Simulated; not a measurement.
# What HF and CCSD(T) cost for C2H2FSi

C2H2FSi (SMILES C=C=[Si]F) has 6 atoms, and is taken here as neutral and with spin multiplicity 2. A run at the CCSD(T)/def2-SVP level (70 basis functions) needed 11 s, on 1 thread of an Arm Neoverse V1.

Neighbour distances: Si–F 1.64 Å, Si–C 1.85 Å, C–C 1.31 Å, C–H 1.09 Å. Single points, computed with an electronic-structure code. Settings: unrestricted. Each one ran with 1 thread of an Arm Neoverse V1.

| Method | Basis | Energy (hartree) | Correlation energy (hartree) | Wall time | Notes |
| --- | --- | --- | --- | --- | --- |
| MP2 | def2-TZVPP (163 functions) | −465.92695 | −0.61757 | 18 s | 8 frozen orbitals |
| CCSD(T) | def2-SVP (70 functions) | −465.53153 | −0.54518 | 11 s | 8 frozen orbitals |

No cost ratio is given, since the runs differ in settings. ⟨S²⟩ of the unrestricted determinant reaches 0.99, against 0.75 for a pure spin state.

Neighbour distances at the start: Si–F 1.64 Å, Si–C 1.81 Å, C–C 1.31 Å, C–H 1.08 to 1.09 Å. Geometry optimisations, computed with an electronic-structure code. Settings: def2-SVP (70 functions); unrestricted.

| Method | Energy (hartree) | Dipole (D) | Wall time | Hardware |
| --- | --- | --- | --- | --- |
| HF | −464.98787 | 2.15 | 18 s | 1 thread, Arm Neoverse V1 |
| PBE0-D4 | −466.13775 | 2.41 | 86 s | 1 thread, Arm Neoverse N1 |

No ratio is drawn from the two times, since the runs differ in hardware. ⟨S²⟩ of the unrestricted determinant reaches 1.14, against 0.75 for a pure spin state.

The CCSD(T)/def2-SVP run was launched with `dft run input.yaml --threads 1 --pin off --max-ram 2610MiB --events-out events.jsonl --progress --plain --runs-dir runs`.

Each time is the wall time of a single run on a host shared with other jobs, which makes it rough. The times of the program are those of a development build of December 2026. Unless noted, its times include a search for a lower state from other starts. Results belong to these settings; their convergence is not shown here.
